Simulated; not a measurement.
# How long does r²SCAN take for In2SbS3I?

The system is a crystal of composition In2SbS3I. A run at the r²SCAN level (7 atoms, 12×12×2 k mesh) took 89 s, on 1 thread of an Arm Neoverse V1. Every run below took under five minutes.

Cell: 7 atoms, space group P3m1, edges of 3.995, 3.995 and 16.591 Å, angles of 90°, 90° and 120°, 32.75 Å³ per atom. Single points with forces and stress, run with an electronic-structure code. Settings: no spin polarisation. Each one ran with 1 thread of an Arm Neoverse V1.

| Method | Basis | k mesh | Gap (eV) | Pressure (GPa) | Largest force (eV/Å) | Wall time |
| --- | --- | --- | --- | --- | --- | --- |
| PBE | PAW, 420 eV | 6×6×1 | 0.93 | 0.0 | 0.006 | 7.3 s |
| r²SCAN | PAW, 500 eV | 12×12×2 | 1.20 | −1.2 | 0.182 | 89 s |

No ratio is drawn from the two times, since the runs differ in settings.

The r²SCAN run was launched with `dft run input.yaml --threads 1 --pin off --max-ram 2560MiB --backend cpu --events-out ev --progress --plain --runs-dir out`.

Times are wall-clock times, each measured once on a shared host, where other jobs can slow it. The program was a development build of December 2026, and later builds may differ in speed. Gaps are read on the k mesh, which can miss the band edges. Results belong to these settings; their convergence is not shown here.
